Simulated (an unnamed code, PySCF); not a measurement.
# The cost of calculations on SbP3

SbP3 has 4 atoms, and is taken here as neutral and with spin multiplicity 1. A run at the CCSD(T)/def2-TZVPP level (176 basis functions) finished in 72 s in the unnamed code, on 4 threads of an Intel Xeon at 2.5 GHz, building on an earlier run.

Neighbour distances: Sb–P 2.52 Å, P–P 2.22 Å. Single points, computed with the unnamed code. Settings: no search from other starts. Hardware for each run: 4 threads of an Intel Xeon at 2.5 GHz.

| Method | Basis | Energy (hartree) | Correlation energy (hartree) | HOMO–LUMO gap (eV) | Dipole (D) | Wall time | Notes |
| --- | --- | --- | --- | --- | --- | --- | --- |
| BLYP-D4 | def2-TZVP (161 functions) | −1264.39098 | – | 3.81 | – | 6.1 s | core potential; started from an earlier run |
| PBE-D4 | def2-TZVP (161 functions) | −1263.97442 | – | 3.89 | – | 6.0 s | core potential; started from an earlier run |
| r²SCAN-D4 | def2-TZVP (161 functions) | −1264.44601 | – | 4.24 | 1.38 | 11 s | core potential; started from an earlier run; also forces |
| HF | STO-3G (54 functions) | −7262.13286 | – | 11.84 | – | 2.1 s |  |
| B3LYP-D4 | def2-TZVP (161 functions) | −1264.55543 | – | 5.07 | – | 8.5 s | core potential; started from an earlier run |
| PBE0-D4 | def2-TZVP (161 functions) | −1264.05623 | – | 5.48 | – | 8.6 s | core potential; started from an earlier run |
| ωB97X-V | def2-TZVP (161 functions) | −1264.22075 | – | 9.27 | – | 15 s | core potential; started from an earlier run |
| PBE-QIDH | def2-TZVP (161 functions) | −1263.58457 | – | – | – | 16 s | 19 frozen orbitals; core potential; started from an earlier run |
| MP2 | def2-TZVP (161 functions) | −1262.33928 | −0.78804 | – | – | 12 s | 19 frozen orbitals; core potential; started from an earlier run |
| RPA@PBE | def2-TZVP (161 functions) | −1262.65030 | −1.15052 | – | – | 14 s | 19 frozen orbitals; core potential; started from an earlier run |
| CCSD(T) | def2-TZVPP (176 functions) | −1262.38416 | −0.83276 | – | – | 72 s | 19 frozen orbitals; core potential; started from an earlier run |

No ratio to PBE-D4/def2-TZVP is drawn for the higher levels, because of different settings or a start from an earlier run.

Another geometry was used too. Neighbour distances: Sb–P 2.52 Å, P–P 2.16 Å. Single points with forces, computed with PySCF 2.14.0. Settings: core potential. Hardware for each run: 1 thread of an Intel Xeon at 2.7 GHz.

| Method | Basis | Energy (hartree) | Correlation energy (hartree) | HOMO–LUMO gap (eV) | Dipole (D) | Notes |
| --- | --- | --- | --- | --- | --- | --- |
| PBE | def2-TZVP (161 functions) | −1263.96271 | – | 3.90 | 1.38 |  |
| HF | def2-TZVP (161 functions) | −1261.55176 | – | 10.02 | 1.35 |  |
| B3LYP | def2-SVP (80 functions) | −1264.16471 | – | 5.23 | 1.43 |  |
| MP2 | def2-TZVP (161 functions) | −1262.33817 | −0.78641 | – | – | 19 frozen orbitals |

The CCSD(T)/def2-TZVPP run was launched with `dft run in.yaml --threads 4 --pin off --events-out ev --progress --plain --max-ram 3916MiB`.

Each time is the wall time of a single run on a shared host, where other jobs can slow it. The times of the unnamed code are those of a development build of December 2026. The results hold for the settings shown, and need not be converged.
